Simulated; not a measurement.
# The cost of calculations on AlGeNH6

AlGeNH6 (SMILES [NH2][AlH][GeH3]) has 9 atoms, and is taken here as neutral and with spin multiplicity 1. A run at the CCSD(T)/def2-TZVP level (152 basis functions) needed 1.8 min, on 1 thread of an AMD EPYC (Zen 3). Every run below took under five minutes.

Neighbour distances include: Al–Ge 2.48 Å, Al–N 1.78 Å, Ge–H 1.55 Å, Al–H 1.59 Å. Single points, computed with an electronic-structure code. Each one ran with 1 thread of an AMD EPYC (Zen 3).

| Method | Basis | Energy (hartree) | Correlation energy (hartree) | HOMO–LUMO gap (eV) | Dipole (D) | Wall time | Notes |
| --- | --- | --- | --- | --- | --- | --- | --- |
| PBE0 | def2-TZVPD (188 functions) | −2377.40944 | – | 6.40 | 1.51 | 24 s | also forces |
| CCSD(T) | def2-TZVP (152 functions) | −2375.89181 | −0.60107 | – | – | 1.8 min | 15 frozen orbitals |

No ratio is drawn from the two times, since the runs differ in settings.

Another geometry was used too. Neighbour distances include: Al–Ge 2.43 Å, Al–N 1.78 Å, Ge–H 1.51 Å, Al–H 1.54 Å. Single point, computed with an electronic-structure code. Settings: def2-SVP (94 functions); no search from other starts. r²SCAN-D4 took 6.0 s on 1 thread of an AMD EPYC (Zen 3). Result: energy −2377.35024 hartree, HOMO–LUMO gap 3.47 eV.

The CCSD(T)/def2-TZVP run was launched with `dft run input.yaml --threads 1 --pin off --max-ram 2610MiB --events-out events.jsonl --progress --plain --runs-dir runs`.

Times are wall-clock times, each measured once on a shared host, where other jobs can slow it. The times of the program are those of a development build of December 2026. Unless noted, its times include a search for a lower state from other starts. The results hold for the settings shown, and need not be converged.
